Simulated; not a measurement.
What PBE and CCSD(T) cost for C3H5FO

C3H5FO (SMILES C=CC(O)F) has 10 atoms, and is taken here as neutral and with spin multiplicity 1. A run at the CCSD(T)/def2-TZVPP level (225 basis functions) finished in 85 s, on 4 threads of an Arm Neoverse V2. Every run below took under five minutes.

Neighbour distances include: C–F 1.39 Å, C–O 1.37 Å, C–C 1.32 to 1.50 Å, O–H 0.96 Å. Single points, computed with an electronic-structure code. Each one ran with 4 threads of an Arm Neoverse V2.

Method     Basis                       Energy (hartree)  Correlation energy (hartree)  HOMO–LUMO gap (eV)  Dipole (D)  Wall time  Notes
PBE-D4     def2-TZVPP (225 functions)  −292.16743        –                             5.68                1.97        1.7 s      also forces
r²SCAN-D4  def2-TZVPP (225 functions)  −292.34359        –                             6.13                2.04        3.2 s      also forces
B3LYP-D4   def2-TZVPP (225 functions)  −292.50776        –                             7.40                2.10        2.7 s      also forces
PBE0-D4    def2-TZVPP (225 functions)  −292.17854        –                             7.89                –           1.6 s
ωB97X-V    def2-TZVPP (225 functions)  −292.39909        –                             12.55               –           4.7 s
B2PLYP     def2-TZVPP (225 functions)  −292.28394        –                             –                   –           3.5 s      5 frozen orbitals
MP2        def2-QZVPP (435 functions)  −291.98092        −1.05222                      –                   –           14 s       5 frozen orbitals
CCSD(T)    def2-TZVPP (225 functions)  −291.95860        −1.04284                      –                   –           85 s       5 frozen orbitals

At the same numerical settings on the same kind of machine, r²SCAN-D4/def2-TZVPP took about 1.9 times as long as PBE-D4/def2-TZVPP, and B3LYP-D4/def2-TZVPP about 1.6 times. No ratio to PBE-D4/def2-TZVPP is drawn for the other higher levels, since the runs differ in settings.

The CCSD(T)/def2-TZVPP run was launched with:
    dft run in.yaml --threads 4 --pin off --events-out ev --progress --plain --max-ram 10444MiB

Each time is the wall time of a single run on a shared host, where other jobs can slow it. The times of the program are those of a development build of December 2026. Unless noted, its times include a search for a lower state from other starts. The results hold for the settings shown, and need not be converged.
